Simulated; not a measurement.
# How long does CCSD(T) take for C7H4BN?

C7H4BN (SMILES C#CC1=C(C#N)BC=C1) has 13 atoms, and is taken here as neutral and with spin multiplicity 1. A run at the CCSD(T)/def2-SVP level (146 basis functions) finished in 2.0 min, on 2 threads of an Intel Xeon at 2.5 GHz (Skylake/Cascade Lake). Every run below took under five minutes.

Neighbour distances include: C–N 1.16 Å, C–C 1.22 to 1.51 Å, B–C 1.58 Å, C–H 1.08 to 1.09 Å. Single points, run with an electronic-structure code. Each run used 2 threads of an Intel Xeon at 2.5 GHz (Skylake/Cascade Lake).
- MP2 (def2-TZVPP, 335 functions; 9 frozen orbitals): 59 s; energy −347.87375 hartree, correlation energy −1.33316 hartree
- CCSD(T) (def2-SVP, 146 functions; 9 frozen orbitals): 2.0 min; energy −347.35692 hartree, correlation energy −1.20226 hartree

No ratio is drawn from the two times, since the runs differ in settings.

Another geometry was used too. Neighbour distances include: C–N 1.15 Å, C–C 1.20 to 1.49 Å, B–C 1.57 Å, C–H 1.05 to 1.08 Å. Single point, run with an electronic-structure code. Settings: def2-SVP (146 functions); no search from other starts. r²SCAN-D4 took 6.3 s on 2 threads of an Intel Xeon at 2.5 GHz (Skylake/Cascade Lake). Result: energy −348.14164 hartree, HOMO–LUMO gap 1.57 eV.

The CCSD(T)/def2-SVP run was launched with `dft run input.yaml --threads 2 --pin off --max-ram 5220MiB --events-out events.jsonl --progress --plain --runs-dir runs`.

Times are wall-clock times, each measured once on a host shared with other jobs, which makes it rough. The program was a development build of December 2026, and later builds may differ in speed. Unless noted, its times include a search for a lower state from other starts. The results hold for the settings shown, and need not be converged.
